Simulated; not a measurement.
# CH3MgO at 2 levels of theory: results, times and hardware

CH3MgO has 6 atoms, and is taken here with a charge of +1 and with spin multiplicity 1. A run at the r²SCAN-D4/def2-SVP level (61 basis functions) finished in 1.3 s, on 1 thread of an AMD EPYC 7R43 (Zen 3).

Neighbour distances: Mg–C 2.30 Å, C–O 1.11 Å, Mg–H 1.55 to 2.08 Å. No bond of normal length joins CH2MgO and H, which come within 0.87 Å. Single points, computed with an electronic-structure code. Each one ran with 1 thread of an AMD EPYC 7R43 (Zen 3).
- r²SCAN-D4 (def2-SVP, 61 functions; no search from other starts): 1.3 s; energy −314.61638 hartree
- HF (STO-3G, 22 functions): 0.14 s; energy −309.88311 hartree

No cost ratio is given, since the runs differ in settings.

The r²SCAN-D4/def2-SVP run was launched with `dft run input.yaml --threads 1 --pin off --max-ram 2610MiB --events-out events.jsonl --progress --plain --runs-dir runs`.

Each time is the wall time of a single run on a host shared with other jobs, which makes it rough. The times of the program are those of a development build of December 2026. Unless noted, its times include a search for a lower state from other starts. Results belong to these settings; their convergence is not shown here.
